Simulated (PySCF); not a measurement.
# How long does B3LYP take for C5H3N?

C5H3N (SMILES N#CC=C1C=C1) has 9 atoms, and is taken here as neutral and with spin multiplicity 1. A run at the B3LYP-D3(BJ)/def2-TZVP level (204 basis functions) needed 6.9 s in PySCF, on 1 thread of an Intel Xeon 6975P-C (Granite Rapids). Every run below took under ten seconds.

Neighbour distances: C–N 1.16 Å, C–C 1.33 to 1.42 Å, C–H 1.09 Å. NMR calculation, run with PySCF 2.14.0 (with in-house routines). Settings: pcSseg-1 (117 functions); density fitting. PBE0 took 4.3 s on 1 thread of an Intel Xeon 6975P-C (Granite Rapids). Result: mean C shielding 63.4 ppm, mean H shielding 24.24 ppm, HOMO–LUMO gap 5.27 eV.

The geometry is the same as above. Single point with fields on a grid, computed with PySCF 2.14.0 (with in-house routines). Settings: def2-TZVP (204 functions); density fitting. B3LYP-D3(BJ) took 6.9 s on 1 thread of an Intel Xeon 6975P-C (Granite Rapids). Result: energy −247.06299 hartree, HOMO–LUMO gap 4.77 eV, dipole 6.72 D.

Each time is the wall time of a single run on a host shared with other jobs, which makes it rough. The results hold for the settings shown, and need not be converged.
